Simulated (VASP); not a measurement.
UPHO5 at 2 levels of theory: results, times and hardware

The system is a periodic cell of composition UPHO5. A run at the r²SCAN level (32 atoms, 6×6×3 k mesh) took 95 min in VASP, with 8 MPI ranks on an Intel Xeon Platinum 8375C (Ice Lake).

Cell: 32 atoms, space group Cmce, edges of 5.716, 5.716 and 12.270 Å, angles of 90°, 90° and 105°, 12.10 Å³ per atom. Single points with forces and stress, computed with VASP 6.6.1. Settings: a 6×6×3 k mesh; no spin polarisation.

Method  Basis                     Gap (eV)  Pressure (GPa)  Largest force (eV/Å)  Wall time  Hardware                                           Notes
PBE     PAW (H, O, P, U), 600 eV  none      3.2             0.090                 10 min     4 MPI ranks, Intel Xeon Platinum 8375C (Ice Lake)  also fields on a grid
r²SCAN  PAW (H, O, P, U), 800 eV  none      −0.9            0.786                 95 min     8 MPI ranks, Intel Xeon Platinum 8375C (Ice Lake)  also field gradients

No cost ratio is given, since the runs differ in hardware and settings. The time of r²SCAN includes a first step with PBE, which took 17 min.

Each step of the r²SCAN run was launched with:
    mpirun -np 8 vasp_std > vasp.out

Times are wall-clock times, each measured once on a shared host, where other jobs can slow it. Results belong to these settings; their convergence is not shown here.
